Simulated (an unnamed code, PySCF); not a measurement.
# C6H8S at 4 levels of theory: results, times and hardware

C6H8S (SMILES C=C(C)C(C)=C=S) has 15 atoms, and is taken here as neutral and with spin multiplicity 1. A run at the CCSD(T)/def2-SVP level (142 basis functions) needed 28 s in the unnamed code, on 4 threads of an Arm Neoverse V1.

Neighbour distances: C–S 1.56 Å, C–C 1.33 to 1.51 Å, C–H 1.09 to 1.10 Å. Single points, run with the unnamed code. Each one ran with 4 threads of an Arm Neoverse V1.

| Method | Basis | Energy (hartree) | Correlation energy (hartree) | Wall time | Notes |
| --- | --- | --- | --- | --- | --- |
| MP2 | def2-TZVPP (340 functions) | −630.58260 | −1.15345 | 13 s | 11 frozen orbitals |
| CCSD(T) | def2-SVP (142 functions) | −630.08246 | −1.04627 | 28 s | 11 frozen orbitals |

No cost ratio is given, since the runs differ in settings.

Another geometry was used too. Neighbour distances: C–S 1.61 Å, C–C 1.26 to 1.51 Å, C–H 1.08 to 1.20 Å. TDDFT calculation with polarisability and fields on a grid, computed with PySCF 2.14.0 (with in-house routines). Settings: def2-SVPD (211 functions); density fitting; ωB97X-D (5 singlets and 2 triplets). Result: lowest singlet excitation 2.16 eV, HOMO–LUMO gap 7.23 eV.

Another geometry was used too. Neighbour distances: C–S 1.56 Å, C–C 1.31 to 1.51 Å, C–H 1.07 to 1.09 Å. Single point, computed with the unnamed code. Settings: def2-SVP (142 functions); no search from other starts. r²SCAN-D4 took 1.9 s on 4 threads of an Arm Neoverse V1. Result: energy −631.12604 hartree.

The CCSD(T)/def2-SVP run was launched with `dft run input.yaml --threads 4 --pin off --max-ram 7830MiB --events-out events.jsonl --progress --plain --runs-dir runs`.

Times are wall-clock times, each measured once on a shared host, where other jobs can slow it. The times of the unnamed code are those of a development build of December 2026. Unless noted, its times include a search for a lower state from other starts. The results hold for the settings shown, and need not be converged.
